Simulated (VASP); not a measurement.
# How long does HSE06 take for ZnSbBr6?

The system is a crystal of composition ZnSbBr6. A run at the HSE06 level (8 atoms, 2×2×2 k mesh) finished in 11 min in VASP, with 1 MPI rank on an Intel Xeon 6975P-C (Granite Rapids).

Cell: 8 atoms, space group R-3, edges of 6.788, 6.788 and 7.155 Å, angles of 61.7°, 118.3° and 120°, 29.86 Å³ per atom. Single points with forces and stress, run with VASP 6.6.1. Settings: no spin polarisation.
- PBE (plane waves to 500 eV with PAW (Br, Sb, Zn); 6×6×6 mesh): 4.9 min with 1 MPI rank on an AMD EPYC (Zen 5); no gap, pressure 3.1 GPa, largest force 1.242 eV/Å
- HSE06 (plane waves to 400 eV with PAW (Br, Sb, Zn); 2×2×2 mesh): 11 min with 1 MPI rank on an Intel Xeon 6975P-C (Granite Rapids); no gap, pressure 1.4 GPa, largest force 1.260 eV/Å

No ratio is drawn from the two times, since the runs differ in hardware and settings. The forces show that the atoms are well away from equilibrium. The time of HSE06 includes a first step with PBE, which took 21 s.

Each step of the HSE06 run was launched with `mpirun -np 1 vasp_std > vasp.out`.

Each time is the wall time of a single run on a shared host, where other jobs can slow it. The 2×2×2 mesh is coarse, and a denser one would cost more. The results hold for the settings shown, and need not be converged.
